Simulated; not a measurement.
How long does CCSD(T) take for AlNH6?

AlNH6 (SMILES [NH3+][AlH3-]) has 8 atoms, and is taken here as neutral and with spin multiplicity 3, which need not be its ground state. A run at the CCSD(T)/aug-cc-pVDZ level (104 basis functions) took 87 s, on 1 thread of an Arm Neoverse V2.

Neighbour distances: Al–N 2.06 Å, Al–H 1.60 Å, N–H 1.01 Å. Single points, run with an electronic-structure code. Settings: aug-cc-pVDZ (104 functions); unrestricted. Hardware for each run: 1 thread of an Arm Neoverse V2.

Method   Energy (hartree)  Correlation energy (hartree)  Wall time  Notes
PBE      −300.38121        –                             47 s
revPBE   −300.52889        –                             45 s
r²SCAN   −300.53074        –                             1.9 min
HF       −299.65572        –                             26 s
B3LYP    −300.62094        –                             58 s
BHLYP    −300.54215        –                             1.8 min
PBE0     −300.40366        –                             64 s
MP2      −299.93471        −0.27899                      18 s       6 frozen orbitals
CCSD(T)  −299.98438        −0.32866                      87 s       6 frozen orbitals

No ratio to PBE is drawn for the higher levels, because of different settings or searches for a lower state. MP2 gives 85 % of the correlation energy of CCSD(T). The T1 diagnostic reaches 0.049, so coupled cluster is less dependable here than usual.

The CCSD(T) run was launched with:
    dft run job.yaml --threads 1 --pin off --max-ram 2610MiB --events-out events.jsonl --progress --plain --runs-dir runs

Times are wall-clock times, each measured once on a host shared with other jobs, which makes it rough. The program was a development build of December 2026, and later builds may differ in speed. Unless noted, its times include a search for a lower state from other starts. The results hold for the settings shown, and need not be converged.
